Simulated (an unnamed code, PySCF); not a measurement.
# The cost of calculations on CH4BFOS

CH4BFOS (SMILES COB(F)S) has 9 atoms, and is taken here as neutral and with spin multiplicity 1. A run at the CCSD(T)/def2-QZVPP level (418 basis functions) took 17 s in the unnamed code, on one NVIDIA H100 GPU and 2 threads of an AMD EPYC 7R13 (Zen 3).

Neighbour distances include: B–S 1.81 Å, C–O 1.42 Å, B–F 1.34 Å, B–O 1.34 Å. Single points, run with the unnamed code.

| Method | Basis | Energy (hartree) | Correlation energy (hartree) | HOMO–LUMO gap (eV) | Dipole (D) | Wall time | Hardware | Notes |
| --- | --- | --- | --- | --- | --- | --- | --- | --- |
| PBE-D4 | def2-TZVPP (222 functions) | −638.43185 | – | 6.12 | 1.53 | 4.4 s | 2 threads, AMD EPYC 7R13 (Zen 3) | also forces |
| r²SCAN-D4 | def2-TZVPP (222 functions) | −638.72558 | – | 6.83 | 1.58 | 12 s | 2 threads, AMD EPYC 7R13 (Zen 3) | also forces |
| B3LYP-D4 | def2-TZVPP (222 functions) | −638.90516 | – | 7.75 | 1.56 | 12 s | 2 threads, AMD EPYC 7R13 (Zen 3) | also forces |
| PBE0-D4 | def2-TZVPP (222 functions) | −638.47583 | – | 8.33 | – | 6.5 s | 2 threads, AMD EPYC 7R13 (Zen 3) |  |
| ωB97M-V | def2-TZVPP (222 functions) | −638.76969 | – | 12.02 | 1.59 | 22 s | 2 threads, AMD EPYC 7R13 (Zen 3) | also forces |
| B2PLYP | def2-TZVPP (222 functions) | −638.58167 | – | – | – | 9.0 s | 2 threads, AMD EPYC 7R13 (Zen 3) | 9 frozen orbitals |
| CCSD(T) | def2-TZVPP (222 functions) | −637.96654 | −0.99722 | – | – | 6.0 s | 1 × NVIDIA H100 + 2 threads, AMD EPYC 7R13 (Zen 3) | 9 frozen orbitals |
| CCSD(T) | def2-QZVPP (418 functions) | −638.06114 | −1.06957 | – | – | 17 s | 1 × NVIDIA H100 + 2 threads, AMD EPYC 7R13 (Zen 3) | 9 frozen orbitals |

No ratio to PBE-D4/def2-TZVPP is drawn for the higher levels, because of different hardware or settings or possibly different loads on the hosts. A busy host probably lengthened several of these runs.

Another geometry was used too. Neighbour distances include: B–S 1.82 Å, C–O 1.41 Å, B–F 1.33 Å, B–O 1.34 Å. Single points with forces, run with PySCF 2.14.0. Hardware for each run: 1 thread of an Intel Xeon at 2.7 GHz.

| Method | Basis | Energy (hartree) | Correlation energy (hartree) | HOMO–LUMO gap (eV) | Dipole (D) | Notes |
| --- | --- | --- | --- | --- | --- | --- |
| SVWN5 | def2-TZVP (185 functions) | −635.68494 | – | 6.11 | 3.20 |  |
| r²SCAN | def2-SVP (94 functions) | −638.29815 | – | 7.11 | 3.37 |  |
| HF | def2-SVP (94 functions) | −636.54004 | – | 14.93 | 3.67 |  |
| PBE0 | def2-SVP (94 functions) | −638.04985 | – | 8.62 | 3.40 |  |
| MP2 | 6-311G** (122 functions) | −637.68498 | −0.76895 | – | – | 9 frozen orbitals |

Neighbour distances at the start include: B–S 1.80 Å, C–O 1.42 Å, B–F 1.34 Å, B–O 1.32 Å. Geometry optimisation, run with the unnamed code. Settings: def2-TZVP (185 functions). PBE0-D4 took 39 s on one NVIDIA H100 GPU and 2 threads of an AMD EPYC 7R13 (Zen 3). Result: energy −638.47424 hartree, dipole 1.58 D.

The CCSD(T)/def2-QZVPP run was launched with `dft run in.yaml --threads 2 --pin off --events-out ev --progress --plain --max-ram 22528MiB --backend cuda --devices 0, --max-vram 18GiB`.

Times are wall-clock times, each measured once on a shared host, where other jobs can slow it. Other jobs may have used the GPU too. The times of the unnamed code are those of a development build of December 2026. Unless noted, its times include a search for a lower state from other starts. The results hold for the settings shown, and need not be converged.
